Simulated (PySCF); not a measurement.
# The cost of calculations on C4H8OSi

C4H8OSi (SMILES O=C1CCC1[SiH3]) has 14 atoms, and is taken here as neutral and with spin multiplicity 1. An NMR calculation at the B3LYP/pcSseg-1 level (149 basis functions) finished in 17 s in PySCF, on 1 thread of an Arm Neoverse V1. Every run below took under a minute.

Neighbour distances include: Si–C 1.89 Å, C–O 1.20 Å, C–C 1.52 to 1.56 Å, Si–H 1.49 to 1.50 Å. NMR calculations, run with PySCF 2.14.0 (with in-house routines). Settings: pcSseg-1 (149 functions); density fitting.

| Method | Mean C shielding (ppm) | Mean H shielding (ppm) | HOMO–LUMO gap (eV) | Wall time | Hardware |
| --- | --- | --- | --- | --- | --- |
| KT2 | 106.6 | 28.06 | 4.13 | 31 s | 1 thread, Arm Neoverse V1 |
| PBE | 100.4 | 28.08 | 3.93 | 30 s | 1 thread, Arm Neoverse V1 |
| B3LYP | 98.9 | 28.38 | 6.02 | 17 s | 1 thread, Arm Neoverse V1 |
| PBE0 | 105.2 | 28.20 | 6.50 | 12 s | 1 thread, Arm Neoverse V2 |

With matching settings and hardware, B3LYP took about 0.57 times as long as PBE. A ratio under one can come from fewer iterations or a quieter host. No ratio to PBE is drawn for PBE0, since the runs differ in hardware.

Times are wall-clock times, each measured once on a shared host, where other jobs can slow it. Results belong to these settings; their convergence is not shown here.
